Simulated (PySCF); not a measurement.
Timings for C7H13BN2: KT2 and PBE0

C7H13BN2 (SMILES CN(C)[BH2-][n+]1ccccc1) has 23 atoms, and is taken here as neutral and with spin multiplicity 1. An NMR calculation at the PBE0/pcSseg-1 level (235 basis functions) took 56 s in PySCF, on 1 thread of an Arm Neoverse V1.

Neighbour distances include: C–N 1.34 to 1.43 Å, B–N 1.49 to 1.67 Å, C–C 1.39 Å, C–H 1.09 to 1.12 Å. NMR calculations, run with PySCF 2.14.0 (with in-house routines). Settings: pcSseg-1 (235 functions); density fitting. Hardware for each run: 1 thread of an Arm Neoverse V1.

Method  Mean C shielding (ppm)  Mean H shielding (ppm)  HOMO–LUMO gap (eV)  Wall time  Notes
KT2     78.8                    26.84                   1.78                85 s
PBE0    70.5                    26.66                   4.07                56 s       continuum solvent, methanol

No cost ratio is given, since the runs differ in settings.

Times are wall-clock times, each measured once on a host shared with other jobs, which makes it rough. Results belong to these settings; their convergence is not shown here.
